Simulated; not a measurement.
# KHCl: results and run times by method

KHCl (SMILES Cl.[K+]) has 3 atoms, and is taken here with a charge of +1 and with spin multiplicity 1. A run at the CCSD(T)/def2-TZVPPD level (104 basis functions) finished in 2.1 s, on 2 threads of an Arm Neoverse V1. Every run below took under ten seconds.

Neighbour distances: Cl–H 1.28 Å. No bond of normal length joins K and HCl, which come within 4.00 Å. Single points, run with an electronic-structure code. Settings: def2-TZVPPD (104 functions). Each run used 2 threads of an Arm Neoverse V1.

| Method | Energy (hartree) | Correlation energy (hartree) | HOMO–LUMO gap (eV) | Wall time | Notes |
| --- | --- | --- | --- | --- | --- |
| PBE-D4 | −1060.16663 | – | – | 1.1 s |  |
| r²SCAN-D4 | −1060.50942 | – | – | 2.4 s |  |
| B3LYP-D4 | −1060.60872 | – | – | 1.5 s |  |
| PBE0-D4 | −1060.25433 | – | 7.74 | 1.1 s |  |
| ωB97M-V | −1060.52358 | – | – | 5.5 s |  |
| CCSD(T) | −1059.51110 | −0.39816 | – | 2.1 s | 10 frozen orbitals |

With matching settings and hardware, r²SCAN-D4 took about 2.2 times as long as PBE-D4, ωB97M-V about 5.2 times and CCSD(T) about 2.0 times.

The CCSD(T) run was launched with `dft run in.yaml --threads 2 --pin off --events-out ev --progress --plain --max-ram 5222MiB`.

Each time is the wall time of a single run on a host shared with other jobs, which makes it rough. The times of the program are those of a development build of December 2026. Unless noted, its times include a search for a lower state from other starts. Results belong to these settings; their convergence is not shown here.
